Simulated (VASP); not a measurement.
# Sr3O3 at 2 levels of theory: results, times and hardware

The system is a slab of composition Sr3O3. A run at the r²SCAN level (6 atoms, 4×4×1 k mesh) took 7.2 min in VASP, with 1 MPI rank on an Intel Xeon (Emerald Rapids). Every run below took under ten minutes.

Cell: 6 atoms, edges of 3.673, 3.673 and 23.955 Å, angles of 90°. Single point with forces and stress, run with VASP 6.6.1. Settings: plane waves to 520 eV with PAW (O, Sr_sv); a 10×10×1 k mesh; no spin polarisation. PBE took 5.6 min with 1 MPI rank on an AMD EPYC (Zen 5). Result: gap 2.36 eV, largest force 0.223 eV/Å.

Another structure of this composition: 6 atoms, edges of 3.629, 3.629 and 17.133 Å, angles of 90°. Single point with forces and stress, computed with VASP 6.6.1. Settings: plane waves to 580 eV with PAW (O, Sr_sv); a 4×4×1 k mesh; no spin polarisation. r²SCAN took 7.2 min with 1 MPI rank on an Intel Xeon (Emerald Rapids). Result: gap 2.94 eV, largest force 0.360 eV/Å.

The time of r²SCAN includes a first step with PBE, which took 2.3 min.

Each step of the r²SCAN run was launched with `mpirun -np 1 vasp_std > vasp.out`.

Each time is the wall time of a single run on a host shared with other jobs, which makes it rough. Gaps lie between the cell's highest filled and lowest empty level on the k mesh. The results hold for the settings shown, and need not be converged.
